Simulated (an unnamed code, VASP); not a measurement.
# How long does r²SCAN take for AgZn?

The system is a crystal of composition AgZn. A run at the r²SCAN level (4 atoms, 10×10×10 k mesh) needed 8.5 min in VASP, with 1 MPI rank on an Intel Xeon.

Starting cell: 4 atoms, space group R-3m, edges of 5.959 Å, angles of 41.4°, 20.93 Å³ per atom. Relaxation of cell and atoms, run with the unnamed code. Settings: plane waves to 420 eV with PAW; a 6×6×6 k mesh; no spin polarisation; PBE. Result: relaxed volume 16.43 Å³/atom, no gap.

Another cell: 4 atoms, space group R-3m, edges of 2.964, 2.964 and 9.089 Å, angles of 80.6°, 99.4° and 120°, 16.98 Å³ per atom. Single point with forces, stress and fields on a grid, computed with VASP 6.6.1. Settings: plane waves to 520 eV with PAW (Ag, Zn); a 10×10×10 k mesh; no spin polarisation. r²SCAN took 8.5 min with 1 MPI rank on an Intel Xeon. Result: no gap, pressure −5.0 GPa, largest force 0.242 eV/Å.

The time of r²SCAN includes a first step with PBE, which took 2.0 min.

Each step of the r²SCAN run was launched with `mpirun -np 1 vasp_std > vasp.out`.

Times are wall-clock times, each measured once on a shared host, where other jobs can slow it. The results hold for the settings shown, and need not be converged.
